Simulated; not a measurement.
SiHIF at 6 levels of theory: results, times and hardware

SiHIF has 4 atoms, and is taken here with a charge of +1 and with spin multiplicity 1. A run at the CCSD(T)/def2-TZVPP level (137 basis functions) finished in 27 s, on 2 threads of an Arm Neoverse V1. Every run below took under a minute.

Neighbour distances: Si–I 2.34 Å, F–H 0.93 Å. No bond of normal length joins HF and SiI, which come within 2.25 Å. Single points, run with an electronic-structure code. Settings: def2-TZVPP (137 functions); core potential. Each run used 2 threads of an Arm Neoverse V1.

Method     Energy (hartree)  Correlation energy (hartree)  HOMO–LUMO gap (eV)  Wall time  Notes
PBE-D4     −687.17476        –                             –                   1.4 s
r²SCAN-D4  −687.46335        –                             –                   3.1 s
B3LYP-D4   −687.54177        –                             –                   1.9 s
PBE0-D4    −687.21748        –                             5.05                2.3 s
ωB97M-V    −687.36310        –                             –                   7.0 s
CCSD(T)    −686.25595        −0.84933                      –                   27 s       10 frozen orbitals

With matching settings and hardware, r²SCAN-D4 took about 2.2 times as long as PBE-D4, ωB97M-V about 5.0 times and CCSD(T) about 19 times.

The CCSD(T) run was launched with:
    dft run in.yaml --threads 2 --pin off --events-out ev --progress --plain --max-ram 4352MiB

Each time is the wall time of a single run on a shared host, where other jobs can slow it. The program was a development build of December 2026, and later builds may differ in speed. Unless noted, its times include a search for a lower state from other starts. Results belong to these settings; their convergence is not shown here.
